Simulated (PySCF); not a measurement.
# C5H13BO2Si at 2 levels of theory: results, times and hardware

C5H13BO2Si (SMILES COB(OC)C1C[SiH2]C1) has 22 atoms, and is taken here as neutral and with spin multiplicity 1. An NMR calculation at the PBE0/pcSseg-1 level (225 basis functions) took 85 s in PySCF, on 1 thread of an Arm Neoverse N1. Every run below took under five minutes.

Neighbour distances include: Si–C 1.89 to 1.90 Å, C–O 1.40 Å, B–O 1.36 Å, C–C 1.56 to 1.58 Å. NMR calculations, run with PySCF 2.14.0 (with in-house routines). Settings: pcSseg-1 (225 functions); density fitting. Hardware for each run: 1 thread of an Arm Neoverse N1.
- PBE0 (continuum solvent, water): 85 s; mean C shielding 156.9 ppm, mean H shielding 28.19 ppm, HOMO–LUMO gap 7.90 eV
- mPW1PW91: 80 s; mean C shielding 155.6 ppm, mean H shielding 28.33 ppm, HOMO–LUMO gap 7.95 eV

No cost ratio is given, since the runs differ in settings.

Each time is the wall time of a single run on a host shared with other jobs, which makes it rough. Results belong to these settings; their convergence is not shown here.
